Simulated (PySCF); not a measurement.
What BP86 and PBE0 cost for C7H9FN

C7H9FN (SMILES [NH3+]c1ccc(CF)cc1) has 18 atoms, and is taken here with a charge of +1 and with spin multiplicity 1. An NMR calculation at the PBE0/6-31G* level (144 basis functions) took 17 s in PySCF, on 1 thread of an Arm Neoverse V1. Every run below took under a minute.

Neighbour distances include: C–F 1.36 Å, C–N 1.49 Å, C–C 1.38 to 1.50 Å, N–H 1.03 Å. NMR calculations, computed with PySCF 2.14.0 (with in-house routines). Settings: density fitting. Each one ran with 1 thread of an Arm Neoverse V1.

Method  Basis                    Mean C shielding (ppm)  Mean H shielding (ppm)  HOMO–LUMO gap (eV)  Wall time  Notes
BP86    cc-pVDZ (171 functions)  75.4                    24.78                   4.84                21 s       continuum solvent, chloroform
PBE0    6-31G* (144 functions)   79.1                    25.55                   6.73                17 s

No ratio is drawn from the two times, since the runs differ in settings.

Each time is the wall time of a single run on a shared host, where other jobs can slow it. The results hold for the settings shown, and need not be converged.
